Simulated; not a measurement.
# What LDA and CCSD(T) cost for C3H9GaO

C3H9GaO (SMILES CC(C)[O][GaH2]) has 14 atoms, and is taken here as neutral and with spin multiplicity 1. A run at the CCSD(T)/def2-TZVPP level (298 basis functions) took 12 min, on 4 threads of an Intel Xeon at 2.5 GHz.

Neighbour distances include: Ga–O 1.78 Å, C–O 1.41 Å, C–C 1.52 Å, Ga–H 1.56 Å. Single points, computed with an electronic-structure code. Hardware for each run: 4 threads of an Intel Xeon at 2.5 GHz.

| Method | Basis | Energy (hartree) | Correlation energy (hartree) | HOMO–LUMO gap (eV) | Dipole (D) | Wall time | Notes |
| --- | --- | --- | --- | --- | --- | --- | --- |
| LDA | def2-TZVPP (298 functions) | −2115.18833 | – | 4.23 | – | 6.0 s |  |
| revPBE-D4 | def2-TZVPP (298 functions) | −2119.72617 | – | 4.45 | – | 7.5 s |  |
| B97M-V | def2-TZVPP (298 functions) | −2119.51680 | – | 4.84 | – | 25 s |  |
| r²SCAN-D4 | def2-TZVPP (298 functions) | −2119.77934 | – | 4.92 | 1.11 | 14 s | also forces |
| HSE06-D4 | def2-TZVPP (298 functions) | −2119.41115 | – | 5.79 | – | 14 s |  |
| LC-ωPBE | def2-TZVPP (298 functions) | −2119.53756 | – | 11.35 | – | 10 s |  |
| PBE0-D4 | def2-TZVPP (298 functions) | −2119.42367 | – | 6.56 | – | 14 s |  |
| B2PLYP | def2-TZVPP (298 functions) | −2119.36911 | – | – | – | 22 s | 13 frozen orbitals |
| MP2 | def2-QZVPP (587 functions) | −2118.39267 | −1.30080 | – | – | 1.7 min | 13 frozen orbitals |
| RPA@PBE | def2-TZVPP (298 functions) | −2118.60186 | −1.63669 | – | – | 19 s | 13 frozen orbitals |
| CCSD(T) | def2-TZVPP (298 functions) | −2118.12228 | −1.08058 | – | – | 12 min | 13 frozen orbitals |

At the same numerical settings on the same kind of machine, B2PLYP/def2-TZVPP took about 3.6 times as long as LDA/def2-TZVPP, RPA@PBE/def2-TZVPP about 3.2 times and CCSD(T)/def2-TZVPP about 120 times. No ratio to LDA/def2-TZVPP is drawn for r²SCAN-D4/def2-TZVPP or MP2/def2-QZVPP, since the runs differ in settings.

The CCSD(T)/def2-TZVPP run was launched with `dft run in.yaml --threads 4 --pin off --events-out ev --progress --plain --max-ram 11315MiB`.

Times are wall-clock times, each measured once on a host shared with other jobs, which makes it rough. The program was a development build of December 2026, and later builds may differ in speed. Unless noted, its times include a search for a lower state from other starts. Results belong to these settings; their convergence is not shown here.
